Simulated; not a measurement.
# In16O24F: results and run times by method

The system is a supercell of composition In16O24F. A run at the HSE06 level (41 atoms, 1×1×1 shifted k mesh) took 16 s, on one NVIDIA H100 GPU and 2 threads of an AMD EPYC 7R13 (Zen 3).

Cell: 41 atoms, edges of 8.910 Å, angles of 109.5°, 13.28 Å³ per atom. Single points with forces, run with an electronic-structure code. Settings: spin-polarised; total moment held. Hardware for each run: one NVIDIA H100 GPU and 2 threads of an AMD EPYC 7R13 (Zen 3).

| Method | Basis | k mesh | Gap (eV) | Largest force (eV/Å) | Net moment (μB) | Wall time |
| --- | --- | --- | --- | --- | --- | --- |
| LDA | PAW (an earlier set), 420 eV | 1×1×1 shifted | 0.33 | 0.219 | 1.00 | 6.6 s |
| PBE | PAW (an earlier set), 420 eV | 2×2×2 shifted | 0.41 | 0.057 | 1.00 | 8.8 s |
| r²SCAN | PAW (an earlier set), 500 eV | 1×1×1 shifted | 0.72 | 0.250 | 1.00 | 6.7 s |
| HSE06 | PAW (an earlier set), 420 eV | 1×1×1 shifted | 1.79 | 0.625 | 1.00 | 16 s |

No ratio to PBE is drawn for r²SCAN or HSE06, since the runs differ in settings. From LDA to HSE06 the gap goes from 0.33 to 1.79 eV.

Times are wall-clock times, each measured once on a shared host, where other jobs can slow it. Other jobs may have used the GPU too. The times of the program are those of a development build of December 2026. With spin, its times can include a search for a lower state. Gaps lie between the cell's highest filled and lowest empty level on the k mesh. The 1×1×1 mesh is coarse, and a denser one would cost more. The results hold for the settings shown, and need not be converged.
